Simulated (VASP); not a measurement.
MgSc2Bi2 at 2 levels of theory: results, times and hardware

The system is a crystal of composition MgSc2Bi2. A run at the HSE06 level (10 atoms, 1×1×3 k mesh) finished in 5.9 min in VASP, with 1 MPI rank on an Intel Xeon Platinum 8488C (Sapphire Rapids).

Cell: 10 atoms, space group P4/mbm, edges of 7.758, 7.758 and 4.245 Å, angles of 90°, 25.55 Å³ per atom. Single points with forces and stress, run with VASP 6.6.1. Settings: no spin polarisation.

Method  Basis                          k mesh  Gap (eV)  Pressure (GPa)  Largest force (eV/Å)  Wall time  Hardware                                                 Notes
PBE     PAW (Bi_d, Mg, Sc_sv), 600 eV  5×5×8   none      2.3             3.521                 11 min     1 MPI rank, Intel Xeon (Emerald Rapids)
HSE06   PAW (Bi_d, Mg, Sc_sv), 520 eV  1×1×3   0.47      1.6             3.843                 5.9 min    1 MPI rank, Intel Xeon Platinum 8488C (Sapphire Rapids)  PRECFOCK = Fast

No ratio is drawn from the two times, since the runs differ in hardware and settings. The forces show that the atoms are well away from equilibrium. The time of HSE06 includes a first step with PBE, which took 29 s.

Each step of the HSE06 run was launched with:
    mpirun -np 1 vasp_std > vasp.out

Times are wall-clock times, each measured once on a host shared with other jobs, which makes it rough. Gaps are read on the k mesh, which can miss the band edges. The 1×1×3 mesh is coarse, and a denser one would cost more. Results belong to these settings; their convergence is not shown here.
